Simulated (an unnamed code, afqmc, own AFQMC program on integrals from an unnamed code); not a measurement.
# Timings for TiSiH3OBrF: PBE, CCSD(T) and more

TiSiH3OBrF has 8 atoms, and is taken here as neutral and with spin multiplicity 2. A run at the CCSD(T)/def2-TZVPP level (258 basis functions) took 43 s in the unnamed code, on one NVIDIA H100 GPU and 1 thread of an AMD EPYC 7R13 (Zen 3).

Neighbour distances include: Ti–Br 2.37 Å, Ti–F 1.75 Å, Ti–O 1.77 Å, Si–O 1.67 Å. Single points, run with the unnamed code. Settings: unrestricted. Each run used one NVIDIA H100 GPU and 1 thread of an AMD EPYC 7R13 (Zen 3).

| Method | Basis | Energy (hartree) | Correlation energy (hartree) | Wall time | Notes |
| --- | --- | --- | --- | --- | --- |
| PBE | def2-TZVP (210 functions) | −3889.37299 | – | 4.9 s |  |
| r²SCAN | def2-TZVP (210 functions) | −3890.16418 | – | 7.0 s |  |
| B3LYP | def2-TZVP (210 functions) | −3890.37828 | – | 6.5 s |  |
| PBE0 | def2-TZVP (210 functions) | −3889.50329 | – | 7.5 s |  |
| ωB97M-V | def2-TZVP (210 functions) | −3890.02945 | – | 15 s |  |
| B2PLYP | def2-TZVP (210 functions) | −3889.41626 | – | 4.1 s | 30 frozen orbitals |
| MP2 | def2-QZVPP (456 functions) | −3887.20777 | −0.94732 | 18 s | 30 frozen orbitals |
| CCSD(T) | def2-TZVPP (258 functions) | −3887.11947 | −0.94175 | 43 s | 30 frozen orbitals |

No ratio to PBE/def2-TZVP is drawn for the higher levels, because of different settings or searches for a lower state.

The geometry is the same as above. Single point, computed with afqmc (an in-house AFQMC program). Settings: def2-SVP (124 functions); unrestricted; 31 correlated electrons; integrals made beforehand; AFQMC/CISD (phaseless, with the CISD trial state; statistical error 0.55 millihartree). Result: energy −3886.14515 hartree.

The CCSD(T)/def2-TZVPP run was launched with `dft run in.yaml --threads 1 --pin off --events-out ev --progress --plain --max-ram 16896MiB --backend cuda --devices 0, --max-vram 18GiB`.

Each time is the wall time of a single run on a host shared with other jobs, which makes it rough. Other jobs may have used the GPU too. The unnamed code was a development build of December 2026, and later builds may differ in speed. Unless noted, its times include a search for a lower state from other starts. Results belong to these settings; their convergence is not shown here.
